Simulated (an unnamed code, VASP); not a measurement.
# How long does r²SCAN take for La3GaBr3?

The system is a crystal of composition La3GaBr3. A relaxation of cell and atoms at the r²SCAN level (7 atoms, 5×5×5 k mesh) finished in 20 min in VASP, with 1 MPI rank on an AMD EPYC (Zen 5).

Starting cell: 7 atoms, space group Pm-3m, edges of 6.075 Å, angles of 90°, 32.03 Å³ per atom. Relaxation of cell and atoms, computed with VASP 6.6.1. Settings: plane waves to 600 eV with PAW (Br, Ga_d, La); a 5×5×5 k mesh; no spin polarisation. r²SCAN took 20 min with 1 MPI rank on an AMD EPYC (Zen 5). Result: relaxed volume 33.03 Å³/atom, no gap.

The time of r²SCAN includes a first step with PBE, which took 1.7 min.

Starting cell: 7 atoms, space group Pm-3m, edges of 6.095 Å, angles of 90°, 32.35 Å³ per atom. Relaxation of cell and atoms, computed with the unnamed code. Further output: fields on a grid. Settings: plane waves to 420 eV with PAW; a 6×6×6 k mesh; no spin polarisation. PBE result: relaxed volume 33.24 Å³/atom, no gap.

Each step of the r²SCAN run was launched with `mpirun -np 1 vasp_std > vasp.out`.

Each time is the wall time of a single run on a shared host, where other jobs can slow it. Results belong to these settings; their convergence is not shown here.
